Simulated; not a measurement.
# In10Sb11H28: results and run times by method

In10Sb11H28 has 49 atoms, and is taken here with a charge of +2 and with spin multiplicity 2. A run at the PBE0-D4/def2-SVP level (686 basis functions) took 34 s, on one NVIDIA H100 GPU and 4 threads of an AMD EPYC 7R13 (Zen 3). Every run below took under a minute.

Neighbour distances: In–Sb 2.81 to 2.99 Å, Sb–H 1.71 to 1.72 Å, In–H 1.73 to 1.77 Å. Single points, computed with an electronic-structure code. Settings: def2-SVP (686 functions); unrestricted; no search from other starts; density fitting; core potential. Hardware for each run: one NVIDIA H100 GPU and 4 threads of an AMD EPYC 7R13 (Zen 3).
- PBE-D4 (started from an earlier run): 17 s; energy −4560.71509 hartree
- revPBE-D4 (started from an earlier run): 15 s; energy −4561.85973 hartree
- PBE0-D4: 34 s; energy −4560.87753 hartree

No ratio to PBE-D4 is drawn for PBE0-D4, since the runs differ in settings.

The PBE0-D4 run was launched with `dft run in.yaml --threads 4 --pin off --events-out ev --progress --plain --max-ram 66560MiB --backend cuda --devices 0, --max-vram 37GiB`.

Each time is the wall time of a single run on a shared host, where other jobs can slow it. Other jobs may have used the GPU too. The times of the program are those of a development build of December 2026. Results belong to these settings; their convergence is not shown here.
